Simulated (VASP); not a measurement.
# The cost of calculations on AuB26P27

The system is a supercell of composition AuB26P27. A run at the r²SCAN level (54 atoms, 3×3×3 k mesh) needed 26 min in VASP, with 1 MPI rank on an Intel Xeon Platinum 8559C (Emerald Rapids).

Cell: 54 atoms, edges of 9.614 Å, angles of 60°, 11.64 Å³ per atom. Single points with forces and stress, run with VASP 6.6.1. Settings: a 3×3×3 k mesh; no spin polarisation.

| Method | Basis | Gap (eV) | Pressure (GPa) | Largest force (eV/Å) | Wall time | Hardware | Notes |
| --- | --- | --- | --- | --- | --- | --- | --- |
| PBE | PAW (Au, B, P), 520 eV | none | 6.2 | 0.013 | 17 min | 1 MPI rank, Intel Xeon Platinum 8375C (Ice Lake) |  |
| r²SCAN | PAW (Au, B, P), 460 eV | none | 4.7 | 0.281 | 26 min | 1 MPI rank, Intel Xeon Platinum 8559C (Emerald Rapids) | also field gradients |

No cost ratio is given, since the runs differ in hardware and settings. The time of r²SCAN includes a first step with PBE, which took 7.2 min.

Each step of the r²SCAN run was launched with `mpirun -np 1 vasp_std > vasp.out`.

Times are wall-clock times, each measured once on a host shared with other jobs, which makes it rough. The results hold for the settings shown, and need not be converged.
